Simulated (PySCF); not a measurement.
# Timings for ZnSiH4SO2: B97-D and PBE0

ZnSiH4SO2 has 9 atoms, and is taken here as neutral and with spin multiplicity 1. An NMR calculation at the PBE0/pcSseg-1 level (147 basis functions) needed 18 s in PySCF, on 1 thread of an Arm Neoverse V2. Every run below took under a minute.

Neighbour distances include: Zn–S 2.17 Å, Zn–Si 2.73 Å, Zn–O 1.86 to 2.24 Å, Si–O 1.62 to 1.72 Å. NMR calculations, computed with PySCF 2.14.0 (with in-house routines). Settings: density fitting. Hardware for each run: 1 thread of an Arm Neoverse V2.

| Method | Basis | Mean H shielding (ppm) | HOMO–LUMO gap (eV) | Wall time | Notes |
| --- | --- | --- | --- | --- | --- |
| B97-D | aug-cc-pVDZ (195 functions) | 28.50 | 4.34 | 33 s |  |
| PBE0 | pcSseg-1 (147 functions) | 28.29 | 6.55 | 18 s | also field gradients and fields on a grid |

No cost ratio is given, since the runs differ in settings.

Times are wall-clock times, each measured once on a shared host, where other jobs can slow it. Results belong to these settings; their convergence is not shown here.
